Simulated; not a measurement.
# In2Ga5: results and run times by method

In2Ga5 has 7 atoms, and is taken here with a charge of +1 and with spin multiplicity 1. A run at the RPA@PBE/def2-SVP level (212 basis functions) needed 18 s, on 4 threads of an Arm Neoverse V1, building on an earlier run. Every run below took under five minutes.

Neighbour distances: In–Ga 2.80 to 3.04 Å, Ga–Ga 2.57 to 2.83 Å. Single points, run with an electronic-structure code. Settings: no search from other starts. Each one ran with 4 threads of an Arm Neoverse V1.

| Method | Basis | Energy (hartree) | Correlation energy (hartree) | HOMO–LUMO gap (eV) | Wall time | Notes |
| --- | --- | --- | --- | --- | --- | --- |
| PBE-D4 | def2-SVP (212 functions) | −10001.86050 | – | 1.48 | 6.5 s | core potential; started from an earlier run |
| r²SCAN-D4 | def2-TZVP (340 functions) | −10004.59619 | – | 1.64 | 30 s | core potential; started from an earlier run |
| HF | STO-3G (144 functions) | −20869.96475 | – | 5.28 | 65 s |  |
| B3LYP-D4 | def2-TZVP (340 functions) | −10004.90836 | – | 2.30 | 36 s | core potential; started from an earlier run |
| PBE0-D4 | def2-SVP (212 functions) | −10002.01435 | – | 2.57 | 15 s | core potential; started from an earlier run |
| PBE-QIDH | def2-TZVP (340 functions) | −10001.13921 | – | – | 60 s | 53 frozen orbitals; core potential; started from an earlier run |
| MP2 | def2-SVP (212 functions) | −9994.56566 | −1.29517 | – | 19 s | 53 frozen orbitals; core potential; started from an earlier run |
| RPA@PBE | def2-SVP (212 functions) | −9994.89667 | −1.74047 | – | 18 s | 53 frozen orbitals; core potential; started from an earlier run |

No ratio to PBE-D4/def2-SVP is drawn for the higher levels, because of different settings or a start from an earlier run.

The RPA@PBE/def2-SVP run was launched with `dft run in.yaml --threads 4 --pin off --events-out ev --progress --plain --max-ram 4787MiB`.

Times are wall-clock times, each measured once on a shared host, where other jobs can slow it. The program was a development build of December 2026, and later builds may differ in speed. The results hold for the settings shown, and need not be converged.
